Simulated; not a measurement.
# Timings for CHBr2Cl: HF and r²SCAN

CHBr2Cl (SMILES Br.Cl[C]Br) has 5 atoms, and is taken here as neutral and with spin multiplicity 1. A run at the r²SCAN-D4/def2-SVP level (101 basis functions) finished in 1.5 s, on 1 thread of an Intel Xeon 6975P-C (Granite Rapids).

Neighbour distances: C–Br 1.88 Å, C–Cl 1.66 Å, Br–H 1.40 Å. No bond of normal length joins CBrCl and HBr, which come within 2.77 Å. Single points, run with an electronic-structure code. Each one ran with 1 thread of an Intel Xeon 6975P-C (Granite Rapids).
- r²SCAN-D4 (def2-SVP, 101 functions; no search from other starts): 1.5 s; energy −5646.23158 hartree
- HF (STO-3G, 51 functions): 0.32 s; energy −5581.73457 hartree

No cost ratio is given, since the runs differ in settings.

The r²SCAN-D4/def2-SVP run was launched with `dft run input.yaml --threads 1 --pin off --max-ram 2610MiB --events-out events.jsonl --progress --plain --runs-dir runs`.

Times are wall-clock times, each measured once on a shared host, where other jobs can slow it. The program was a development build of December 2026, and later builds may differ in speed. Unless noted, its times include a search for a lower state from other starts. Results belong to these settings; their convergence is not shown here.
